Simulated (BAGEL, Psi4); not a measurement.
# Timings for C2H5P: HF and MP3

C2H5P has 8 atoms, and is taken here with a charge of −1 and with spin multiplicity 2. A run at the MP3/aug-cc-pVDZ level (118 basis functions) finished in 39 s in Psi4, on 1 thread of an Intel Xeon 6975P-C (Granite Rapids).

Neighbour distances: C–P 1.82 Å, C–C 1.32 Å, P–H 1.39 to 1.40 Å, C–H 1.08 Å. Single point, computed with Psi4 1.11. Settings: aug-cc-pVDZ (118 functions); unrestricted. MP3 (7 frozen orbitals) took 39 s on 1 thread of an Intel Xeon 6975P-C (Granite Rapids). Result: energy −419.77676 hartree, correlation energy −0.45651 hartree.

The highest filled level lies above zero in at least one run, where the extra charge is then held only by the finite basis.

The geometry is the same as above. Single point, run with BAGEL 1.2.2. Settings: 6-31G* (56 functions); restricted open-shell; density fitting with qzvpp-jkfit. HF took 1.3 s on 1 thread of an Arm Neoverse V2. Result: energy −419.19750 hartree.

The MP3/aug-cc-pVDZ run was launched with `python c2h5p_ase.py`.

Each time is the wall time of a single run on a shared host, where other jobs can slow it. The results hold for the settings shown, and need not be converged.
